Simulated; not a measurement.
# What HF and r²SCAN cost for GaNHOClF

GaNHOClF has 6 atoms, and is taken here with a charge of +1 and with spin multiplicity 1. A run at the r²SCAN-D4/def2-SVP level (97 basis functions) took 2.2 s, on 1 thread of an Intel Xeon at 2.7 GHz. Every run below took under ten seconds.

Neighbour distances: N–Cl 1.76 Å, N–O 1.17 Å, F–H 0.97 Å. No bond of normal length joins NOCl, HF and Ga, which come within 2.07 Å. Single points, run with an electronic-structure code. Each one ran with 1 thread of an Intel Xeon at 2.7 GHz.
- r²SCAN-D4 (def2-SVP, 97 functions; no search from other starts): 2.2 s; energy −2614.42241 hartree, HOMO–LUMO gap 2.61 eV
- HF (STO-3G, 43 functions): 1.8 s; energy −2581.30455 hartree

No ratio is drawn from the two times, since the runs differ in settings.

The r²SCAN-D4/def2-SVP run was launched with `dft run input.yaml --threads 1 --pin off --max-ram 2610MiB --events-out events.jsonl --progress --plain --runs-dir runs`.

Times are wall-clock times, each measured once on a host shared with other jobs, which makes it rough. The times of the program are those of a development build of December 2026. Unless noted, its times include a search for a lower state from other starts. Results belong to these settings; their convergence is not shown here.
